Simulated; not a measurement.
CrIrO4: results and run times by method

The system is a crystal of composition CrIrO4. A relaxation of cell and atoms at the r²SCAN level (6 atoms, 8×8×12 k mesh) took 10 min, on 1 thread of an Arm Neoverse V2.

Starting cell: 6 atoms, space group Cmmm, edges of 4.468, 4.468 and 3.065 Å, angles of 90°, 90° and 90.3°, 10.20 Å³ per atom. Relaxations of cell and atoms, computed with an electronic-structure code. Further output: populations. Settings: an 8×8×12 k mesh; spin-polarised.

Method  Basis        Relaxed volume (Å³/atom)  Gap (eV)  Net moment (μB)  Wall time  Hardware
PBE     PAW, 420 eV  10.30                     none      1.50             11 min     1 thread, Intel Xeon at 2.5 GHz (Skylake/Cascade Lake)
r²SCAN  PAW, 500 eV  10.13                     none      1.39             10 min     1 thread, Arm Neoverse V2

No cost ratio is given, since the runs differ in hardware and settings.

The r²SCAN run was launched with:
    dft run input.yaml --threads 1 --pin off --max-ram 2560MiB --backend cpu --events-out ev --progress --plain --runs-dir out

Times are wall-clock times, each measured once on a shared host, where other jobs can slow it. The times of the program are those of a development build of December 2026. With spin, its times can include a search for a lower state. Some runs may not have reached the lowest state. Results belong to these settings; their convergence is not shown here.
